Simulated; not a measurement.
# Hf15Si17O64: results and run times by method

The system is a supercell of composition Hf15Si17O64 with a charge of +1 per cell. A run at the r²SCAN level (96 atoms, 1×1×1 k mesh) finished in 5.8 s, on one NVIDIA H100 GPU and 4 threads of an AMD EPYC 7R13 (Zen 3). Every run below took under a minute.

Cell: 96 atoms, edges of 11.159 Å, angles of 106.9°, 106.9° and 114.8°, 11.07 Å³ per atom. Single points with forces, run with an electronic-structure code. Settings: spin-polarised; total moment held. Each one ran with one NVIDIA H100 GPU and 4 threads of an AMD EPYC 7R13 (Zen 3).
- PBE (plane waves to 420 eV with PAW (an earlier set); 2×2×2 shifted mesh; started from an earlier run; also populations, field gradients and analysis of states): 29 s; gap 0.03 eV, largest force 0.100 eV/Å, net moment 1.00 μB
- r²SCAN (plane waves to 500 eV with PAW (an earlier set); 1×1×1 mesh): 5.8 s; gap 0.14 eV, largest force 0.384 eV/Å, net moment 1.00 μB

No ratio is drawn from the two times, since the runs differ in settings.

Times are wall-clock times, each measured once on a shared host, where other jobs can slow it. Other jobs may have used the GPU too. The times of the program are those of a development build of December 2026. With spin, its times can include a search for a lower state. Gaps lie between the cell's highest filled and lowest empty level on the k mesh. The 1×1×1 mesh is coarse, and a denser one would cost more. The results hold for the settings shown, and need not be converged.
